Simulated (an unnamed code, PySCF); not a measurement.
# How long does CCSD(T) take for C4H7F3O2?

C4H7F3O2 (SMILES CCOCOC(F)(F)F) has 16 atoms, and is taken here as neutral and with spin multiplicity 1. A run at the CCSD(T)/def2-SVP level (161 basis functions) finished in 70 s in the unnamed code, on 4 threads of an Arm Neoverse V2.

Neighbour distances: C–F 1.33 to 1.35 Å, C–O 1.35 to 1.44 Å, C–C 1.51 Å, C–H 1.10 to 1.11 Å. Single points, run with the unnamed code. Each run used 4 threads of an Arm Neoverse V2.

| Method | Basis | Energy (hartree) | Correlation energy (hartree) | Wall time | Notes |
| --- | --- | --- | --- | --- | --- |
| MP2 | def2-TZVPP (377 functions) | −605.73906 | −1.88175 | 9.3 s | 9 frozen orbitals |
| CCSD(T) | def2-SVP (161 functions) | −604.68493 | −1.55535 | 70 s | 9 frozen orbitals |

No cost ratio is given, since the runs differ in settings.

Another geometry was used too. Neighbour distances: C–F 1.33 to 1.35 Å, C–O 1.32 to 1.43 Å, C–C 1.52 Å, C–H 1.09 to 1.10 Å. NMR calculation, run with PySCF 2.14.0 (with in-house routines). Settings: pcSseg-1 (188 functions); density fitting; PBE0. Result: mean C shielding 109.9 ppm, mean H shielding 28.35 ppm, HOMO–LUMO gap 9.30 eV.

Another geometry was used too. Neighbour distances: C–F 1.33 to 1.34 Å, C–O 1.32 to 1.45 Å, C–C 1.52 Å, C–H 1.09 to 1.10 Å. Single point, run with the unnamed code. Settings: def2-SVP (161 functions); no search from other starts. r²SCAN-D4 took 1.6 s on 4 threads of an Arm Neoverse V2. Result: energy −605.87341 hartree.

The CCSD(T)/def2-SVP run was launched with `dft run input.yaml --threads 4 --pin off --max-ram 7830MiB --events-out events.jsonl --progress --plain --runs-dir runs`.

Each time is the wall time of a single run on a shared host, where other jobs can slow it. The times of the unnamed code are those of a development build of December 2026. Unless noted, its times include a search for a lower state from other starts. Results belong to these settings; their convergence is not shown here.
